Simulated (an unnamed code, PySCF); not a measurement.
# C4H6ClN at 4 levels of theory: results, times and hardware

C4H6ClN (SMILES N#CCCCCl) has 12 atoms, and is taken here as neutral and with spin multiplicity 1. A run at the CCSD(T)/def2-SVP level (118 basis functions) needed 30 s in the unnamed code, on 2 threads of an Intel Xeon at 2.5 GHz (Skylake/Cascade Lake).

Neighbour distances: C–Cl 1.81 Å, C–N 1.16 Å, C–C 1.46 to 1.54 Å, C–H 1.10 Å. Single points, computed with the unnamed code. Hardware for each run: 2 threads of an Intel Xeon at 2.5 GHz (Skylake/Cascade Lake).

| Method | Basis | Energy (hartree) | Correlation energy (hartree) | Wall time | Notes |
| --- | --- | --- | --- | --- | --- |
| MP2 | def2-TZVPP (281 functions) | −670.04565 | −1.04234 | 22 s | 10 frozen orbitals |
| CCSD(T) | def2-SVP (118 functions) | −669.52705 | −0.91888 | 30 s | 10 frozen orbitals |

No cost ratio is given, since the runs differ in settings.

Another geometry was used too. Neighbour distances: C–Cl 1.79 Å, C–N 1.14 Å, C–C 1.44 to 1.53 Å, C–H 1.09 Å. NMR calculation with fields on a grid, computed with PySCF 2.14.0 (with in-house routines). Settings: pcSseg-1 (139 functions); density fitting; B3LYP. Result: mean C shielding 126.3 ppm, mean H shielding 29.03 ppm, HOMO–LUMO gap 8.61 eV.

Neighbour distances: C–Cl 1.79 Å, C–N 1.14 Å, C–C 1.44 to 1.53 Å, C–H 1.09 Å. Single point, run with the unnamed code. Settings: def2-SVP (118 functions); no search from other starts. r²SCAN-D4 took 3.9 s on 2 threads of an Intel Xeon at 2.5 GHz (Skylake/Cascade Lake). Result: energy −670.51592 hartree, HOMO–LUMO gap 7.53 eV.

The CCSD(T)/def2-SVP run was launched with `dft run input.yaml --threads 2 --pin off --max-ram 5220MiB --events-out events.jsonl --progress --plain --runs-dir runs`.

Each time is the wall time of a single run on a shared host, where other jobs can slow it. The times of the unnamed code are those of a development build of December 2026. Unless noted, its times include a search for a lower state from other starts. Results belong to these settings; their convergence is not shown here.
